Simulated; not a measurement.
What PBE and CCSD(T) cost for KPbBr3

KPbBr3 has 5 atoms, and is taken here as neutral and with spin multiplicity 1. A run at the CCSD(T)/def2-SVP level (146 basis functions) took 57 s, on 4 threads of an Intel Xeon Platinum 8259CL (Cascade Lake), building on an earlier run. Every run below took under five minutes.

Neighbour distances: Pb–Br 2.68 Å, K–Br 2.90 to 3.42 Å. Single points, run with an electronic-structure code. Settings: no search from other starts; core potential; started from an earlier run. Each run used 4 threads of an Intel Xeon Platinum 8259CL (Cascade Lake).

Method     Basis                      Energy (hartree)  Correlation energy (hartree)  HOMO–LUMO gap (eV)  Dipole (D)  Wall time  Notes
PBE-D4     def2-TZVP (227 functions)  −8514.15110       –                             –                   13.95       63 s       also forces
r²SCAN-D4  def2-TZVP (227 functions)  −8515.50437       –                             –                   –           54 s
LC-ωPBE    def2-TZVP (227 functions)  −8514.29643       –                             5.29                –           8.0 s
PBE0-D4    def2-TZVP (227 functions)  −8514.43088       –                             0.74                –           20 s
B2PLYP     def2-TZVP (227 functions)  −8513.96635       –                             –                   –           17 s       36 frozen orbitals
CCSD(T)    def2-SVP (146 functions)   −8508.30191       −0.85904                      –                   –           57 s       36 frozen orbitals

No ratio to PBE-D4/def2-TZVP is drawn for the higher levels, since the runs differ in settings.

The CCSD(T)/def2-SVP run was launched with:
    dft run in.yaml --threads 4 --pin off --events-out ev --progress --plain --max-ram 8704MiB

Times are wall-clock times, each measured once on a host shared with other jobs, which makes it rough. The times of the program are those of a development build of December 2026. Results belong to these settings; their convergence is not shown here.
